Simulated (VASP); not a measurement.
# Zn4Al8N8O4 at 2 levels of theory: results, times and hardware

The system is an interface cell of composition Zn4Al8N8O4. A run at the HSE06 level (24 atoms, 3×4×1 k mesh) took 43 min in VASP, on one NVIDIA H100 GPU and 4 MPI ranks on an AMD EPYC 7R13 (Zen 3).

Cell: 24 atoms, edges of 4.984, 3.114 and 16.577 Å, angles of 90°. Single points with forces, stress and fields on a grid, computed with VASP 6.6.1. Settings: plane waves to 520 eV with PAW (Al, N, O, Zn); no spin polarisation.

| Method | k mesh | Gap (eV) | Largest force (eV/Å) | Wall time | Hardware | Notes |
| --- | --- | --- | --- | --- | --- | --- |
| PBEsol | 4×6×1 | 2.08 | 0.052 | 7.4 min | 1 MPI rank, Intel Xeon |  |
| HSE06 | 3×4×1 | 3.44 | 0.289 | 43 min | 1 × NVIDIA H100 + 4 MPI ranks, AMD EPYC 7R13 (Zen 3) | PRECFOCK = Fast |

No ratio is drawn from the two times, since the runs differ in hardware and settings. The time of HSE06 includes a first step with PBE, which took 84 s. A busy host probably lengthened the run of HSE06.

Each step of the HSE06 run was launched with `mpirun -np 4 vasp_std > vasp.out`.

Times are wall-clock times, each measured once on a shared host, where other jobs can slow it. Other jobs may have used the GPU too. Gaps lie between the cell's highest filled and lowest empty level on the k mesh. The results hold for the settings shown, and need not be converged.
